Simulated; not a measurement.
# C2H7BO2 at 8 levels of theory: results, times and hardware

C2H7BO2 (SMILES CCOBO) has 12 atoms, and is taken here as neutral and with spin multiplicity 1. A run at the CCSD(T)/def2-TZVPP level (253 basis functions) needed 2.7 min, on 4 threads of an Arm Neoverse V1. Every run below took under five minutes.

Neighbour distances include: C–O 1.42 Å, B–O 1.36 Å, C–C 1.51 Å, O–H 0.96 Å. Single points, run with an electronic-structure code. Each one ran with 4 threads of an Arm Neoverse V1.

| Method | Basis | Energy (hartree) | Correlation energy (hartree) | HOMO–LUMO gap (eV) | Dipole (D) | Wall time | Notes |
| --- | --- | --- | --- | --- | --- | --- | --- |
| PBE-D4 | def2-TZVPP (253 functions) | −255.61358 | – | 6.97 | 1.90 | 2.8 s | also forces |
| r²SCAN-D4 | def2-TZVPP (253 functions) | −255.78463 | – | 7.72 | 1.92 | 4.0 s | also forces |
| B3LYP-D4 | def2-TZVPP (253 functions) | −255.95018 | – | 8.95 | 1.94 | 4.0 s | also forces |
| PBE0-D4 | def2-TZVPP (253 functions) | −255.63447 | – | 9.47 | – | 2.4 s |  |
| ωB97X-V | def2-TZVPP (253 functions) | −255.84613 | – | 13.95 | – | 7.0 s |  |
| B2PLYP | def2-TZVPP (253 functions) | −255.72828 | – | – | – | 4.7 s | 5 frozen orbitals |
| MP2 | def2-QZVPP (495 functions) | −255.43594 | −0.99187 | – | – | 25 s | 5 frozen orbitals |
| CCSD(T) | def2-TZVPP (253 functions) | −255.42707 | −0.99545 | – | – | 2.7 min | 5 frozen orbitals |

At the same numerical settings on the same kind of machine, r²SCAN-D4/def2-TZVPP took about 1.4 times as long as PBE-D4/def2-TZVPP, and B3LYP-D4/def2-TZVPP about 1.4 times. No ratio to PBE-D4/def2-TZVPP is drawn for the other higher levels, since the runs differ in settings.

The CCSD(T)/def2-TZVPP run was launched with `dft run in.yaml --threads 4 --pin off --events-out ev --progress --plain --max-ram 10444MiB`.

Times are wall-clock times, each measured once on a host shared with other jobs, which makes it rough. The program was a development build of December 2026, and later builds may differ in speed. Unless noted, its times include a search for a lower state from other starts. Results belong to these settings; their convergence is not shown here.
